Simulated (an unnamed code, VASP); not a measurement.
# Bi2S2O: results and run times by method

The system is a crystal of composition Bi2S2O. A relaxation of cell and atoms at the r²SCAN+rVV10 level (5 atoms, 8×8×8 k mesh) finished in 5.5 min in the unnamed code, on 2 threads of an Arm Neoverse V1.

Starting cell: 5 atoms, space group I4/mmm, edges of 7.096 Å, angles of 147.8°, 147.8° and 46.2°, 20.20 Å³ per atom. Relaxation of cell and atoms, computed with the unnamed code. Settings: plane waves to 500 eV with PAW; an 8×8×8 k mesh; no spin polarisation. r²SCAN+rVV10 took 5.5 min on 2 threads of an Arm Neoverse V1. Result: relaxed volume 20.27 Å³/atom, no gap.

The cell is the same as at the start above. Single point with forces and stress, run with VASP 6.6.1. Settings: plane waves to 600 eV with PAW (Bi_d, O, S); an 8×8×8 k mesh; no spin polarisation; PBEsol. Result: no gap, pressure 0.0 GPa, largest force 0.016 eV/Å.

The r²SCAN+rVV10 run was launched with `dft run input.yaml --threads 2 --pin off --max-ram 2211MiB --backend cpu --events-out ev --progress --plain --runs-dir out`.

Times are wall-clock times, each measured once on a shared host, where other jobs can slow it. The times of the unnamed code are those of a development build of December 2026. The results hold for the settings shown, and need not be converged.
